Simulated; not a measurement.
# The cost of calculations on Ti2Ag

The system is a crystal of composition Ti2Ag. A relaxation of cell and atoms at the r²SCAN level (3 atoms, 6×6×6 k mesh) finished in 19 s, on 1 thread of a virtual AMD Turin (Zen 5).

Starting cell: 3 atoms, space group Fm-3m, edges of 4.157 Å, angles of 60°, 16.93 Å³ per atom. Relaxations of cell and atoms, run with an electronic-structure code. Settings: a 6×6×6 k mesh; no spin polarisation.
- PBE (plane waves to 420 eV with PAW): 6.5 s on 1 thread of an Intel Xeon Platinum 8488C (Sapphire Rapids); relaxed volume 20.35 Å³/atom, no gap
- r²SCAN (plane waves to 500 eV with PAW): 19 s on 1 thread of a virtual AMD Turin (Zen 5); relaxed volume 20.05 Å³/atom, no gap

No cost ratio is given, since the runs differ in hardware and settings.

The r²SCAN run was launched with `dft run input.yaml --threads 1 --pin off --max-ram 3072MiB --backend cpu --events-out ev --progress --plain --runs-dir out`.

Times are wall-clock times, each measured once on a host shared with other jobs, which makes it rough. The program was a development build of December 2026, and later builds may differ in speed. The results hold for the settings shown, and need not be converged.
